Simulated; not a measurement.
# Timings for Si48O95Cl: PBE, HSE06 and more

The system is a supercell of composition Si48O95Cl with a charge of +1 per cell. A run at the HSE06 level (144 atoms, 1×1×1 k mesh) needed 7.2 min, on 8 threads of an Arm Neoverse V2, building on an earlier run.

Cell: 144 atoms, edges of 11.362, 14.372 and 14.189 Å, angles of 90°, 90° and 108.4°, 15.27 Å³ per atom. Single points with forces, run with an electronic-structure code. Settings: no spin polarisation. Each one ran with 8 threads of an Arm Neoverse V2.
- PBE (plane waves to 420 eV with PAW (an earlier set); 2×2×2 shifted mesh; started from an earlier run; also populations and analysis of states): 4.4 min; gap 5.41 eV, largest force 0.024 eV/Å
- r²SCAN (plane waves to 500 eV with PAW (an earlier set); 1×1×1 mesh): 40 s; gap 5.92 eV, largest force 0.420 eV/Å
- HSE06 (plane waves to 420 eV with PAW (an earlier set); 1×1×1 mesh; started from an earlier run; also populations and analysis of states): 7.2 min; gap 7.06 eV, largest force 0.499 eV/Å

No ratio to PBE is drawn for r²SCAN or HSE06, since the runs differ in settings.

The HSE06 run was launched with `dft run input.yaml --threads 8 --pin off --max-ram 19783MiB --backend cpu --events-out ev --progress --plain --runs-dir out`.

Each time is the wall time of a single run on a shared host, where other jobs can slow it. The times of the program are those of a development build of December 2026. Gaps lie between the cell's highest filled and lowest empty level on the k mesh. The results hold for the settings shown, and need not be converged.
